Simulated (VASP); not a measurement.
HfB17N18: results and run times by method

The system is a supercell of composition HfB17N18 with a charge of +1 per cell. A run at the r²SCAN level (36 atoms, 3×3×3 k mesh) needed 13 min in VASP, with 1 MPI rank on an Intel Xeon Platinum 8488C (Sapphire Rapids).

Cell: 36 atoms, edges of 7.495, 7.495 and 6.636 Å, angles of 90°, 90° and 120°, 8.97 Å³ per atom. Single points with forces and stress, computed with VASP 6.6.1. Settings: a 3×3×3 k mesh; no spin polarisation. Hardware for each run: 1 MPI rank on an Intel Xeon Platinum 8488C (Sapphire Rapids).

Method  Basis                      Largest force (eV/Å)  Wall time  Notes
PBE     PAW (B, Hf_pv, N), 520 eV  0.062                 4.0 min
r²SCAN  PAW (B, Hf_pv, N), 580 eV  0.343                 13 min     also field gradients

No cost ratio is given, since the runs differ in settings. The time of r²SCAN includes a first step with PBE, which took 4.3 min.

Each step of the r²SCAN run was launched with:
    mpirun -np 1 vasp_std > vasp.out

Times are wall-clock times, each measured once on a host shared with other jobs, which makes it rough. The results hold for the settings shown, and need not be converged.
